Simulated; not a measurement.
What PBE0 and MP2 cost for C2F2

C2F2 has 4 atoms, and is taken here with a charge of −1 and with spin multiplicity 2. A run at the MP2/cc-pVTZ level (120 basis functions) needed 12 s, on 1 thread of an Arm Neoverse N1.

Neighbour distances: C–F 1.28 Å, C–C 1.20 Å. Single point, computed with an electronic-structure code. Settings: def2-TZVPD (154 functions); unrestricted; no search from other starts. PBE0 took 5.1 s on 1 thread of an Arm Neoverse V2. Result: energy −275.55162 hartree.

Another geometry was used too. Neighbour distances: C–F 1.28 Å, C–C 1.18 Å. Single point, run with an electronic-structure code. Settings: cc-pVTZ (120 functions); unrestricted; density fitting. MP2 (4 frozen orbitals) took 12 s on 1 thread of an Arm Neoverse N1. Result: energy −275.20915 hartree, correlation energy −0.82250 hartree.

The MP2/cc-pVTZ run was launched with:
    dft run input.yaml --threads 1 --pin off --max-ram 3480MiB --events-out events.jsonl --progress --plain --runs-dir runs

Each time is the wall time of a single run on a shared host, where other jobs can slow it. The program was a development build of December 2026, and later builds may differ in speed. Unless noted, its times include a search for a lower state from other starts. The results hold for the settings shown, and need not be converged.
